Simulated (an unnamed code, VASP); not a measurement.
Timings for NaCu3O4: r²SCAN

The system is a crystal of composition NaCu3O4. A relaxation of cell and atoms at the r²SCAN+rVV10 level (8 atoms, 6×6×6 k mesh) took 37 min in VASP, with 1 MPI rank on an Intel Xeon.

Starting cell: 8 atoms, space group P-43m, edges of 4.541 Å, angles of 90°, 11.71 Å³ per atom. Relaxation of cell and atoms, run with VASP 6.6.1. Settings: plane waves to 660 eV with PAW (Cu, Na_pv, O); a 6×6×6 k mesh; no spin polarisation. r²SCAN+rVV10 took 37 min with 1 MPI rank on an Intel Xeon. Result: relaxed volume 11.68 Å³/atom, no gap.

The time of r²SCAN+rVV10 includes a first relaxation with PBE, which took 10 min.

Starting cell: 8 atoms, space group P1, edges of 4.580, 4.527 and 4.452 Å, angles of 91.6°, 91.2° and 89.5°, 11.53 Å³ per atom. Relaxation of cell and atoms, run with the unnamed code. Settings: plane waves to 420 eV with PAW; a 4×4×4 k mesh; no spin polarisation; PBEsol. Result: relaxed volume 11.62 Å³/atom, no gap.

Each step of the r²SCAN+rVV10 run was launched with:
    mpirun -np 1 vasp_std > vasp.out

Each time is the wall time of a single run on a host shared with other jobs, which makes it rough. The results hold for the settings shown, and need not be converged.
